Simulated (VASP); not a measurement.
# AlSi3C3N at 2 levels of theory: results, times and hardware

The system is an interface cell of composition AlSi3C3N. A run at the HSE06 level (8 atoms, 4×3×2 k mesh) needed 14 min in VASP, with 1 MPI rank on an Intel Xeon.

Cell: 8 atoms, edges of 3.081, 4.357 and 6.171 Å, angles of 90°. Single points with forces and stress, computed with VASP 6.6.1. Settings: plane waves to 520 eV with PAW (Al, C, N, Si); no spin polarisation. Hardware for each run: 1 MPI rank on an Intel Xeon.

| Method | k mesh | Gap (eV) | Largest force (eV/Å) | Wall time |
| --- | --- | --- | --- | --- |
| PBEsol | 6×4×3 | 1.19 | 0.016 | 47 s |
| HSE06 | 4×3×2 | 2.21 | 0.076 | 14 min |

No ratio is drawn from the two times, since the runs differ in settings. The time of HSE06 includes a first step with PBE, which took 21 s.

Each step of the HSE06 run was launched with `mpirun -np 1 vasp_std > vasp.out`.

Times are wall-clock times, each measured once on a host shared with other jobs, which makes it rough. Gaps lie between the cell's highest filled and lowest empty level on the k mesh. Results belong to these settings; their convergence is not shown here.
